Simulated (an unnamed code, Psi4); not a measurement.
The cost of calculations on C4H6

C4H6 has 10 atoms, and is taken here with a charge of +1 and with spin multiplicity 2. A run at the CCSD(T)/def2-SVP level (86 basis functions) finished in 67 s in the unnamed code, on 1 thread of an Arm Neoverse V2.

Neighbour distances: C–C 1.29 to 1.50 Å, C–H 1.08 to 1.09 Å. Single points, computed with the unnamed code. Settings: def2-SVP (86 functions); unrestricted. Each run used 1 thread of an Arm Neoverse V2.

Method   Energy (hartree)  Correlation energy (hartree)  Wall time  Notes
PBE      −155.28405        –                             9.3 s
revPBE   −155.46006        –                             8.7 s
r²SCAN   −155.39689        –                             18 s
HF       −154.46006        –                             2.9 s
B3LYP    −155.49754        –                             11 s
HSE06    −155.29589        –                             12 s
PBE0     −155.30538        –                             11 s
B2PLYP   −155.30744        –                             13 s       4 frozen orbitals
MP2      −154.95524        −0.49519                      3.3 s      4 frozen orbitals
RPA@PBE  −155.27557        −0.85300                      19 s       4 frozen orbitals
CCSD(T)  −155.02265        −0.56260                      67 s       4 frozen orbitals

No ratio to PBE is drawn for the higher levels, because of different settings or searches for a lower state. MP2 gives 88 % of the correlation energy of CCSD(T).

The geometry is the same as above. Single points, computed with Psi4 1.11. Settings: def2-SVP (86 functions); unrestricted. Each run used 1 thread of an Intel Xeon 6975P-C (Granite Rapids).

Method   Energy (hartree)  Correlation energy (hartree)  Notes
PBE      −155.28405        –
r²SCAN   −155.39690        –                             also forces
HF       −154.46006        –
HSE06    −155.31862        –
B2PLYP   −155.30738        –                             4 frozen orbitals; density fitting for correlation
MP2      −154.95524        −0.49519                      4 frozen orbitals
MP3      −154.99653        −0.53647                      4 frozen orbitals
CCSD(T)  −155.02265        −0.56260                      4 frozen orbitals

MP2 gives 88 % of the correlation energy of CCSD(T).

The CCSD(T) (unnamed code) run was launched with:
    dft run in.yaml --threads 1 --pin off --max-ram 3480MiB --events-out events.jsonl --progress --plain --runs-dir runs

Times are wall-clock times, each measured once on a shared host, where other jobs can slow it. The times of the unnamed code are those of a development build of December 2026. Unless noted, its times include a search for a lower state from other starts. Results belong to these settings; their convergence is not shown here.
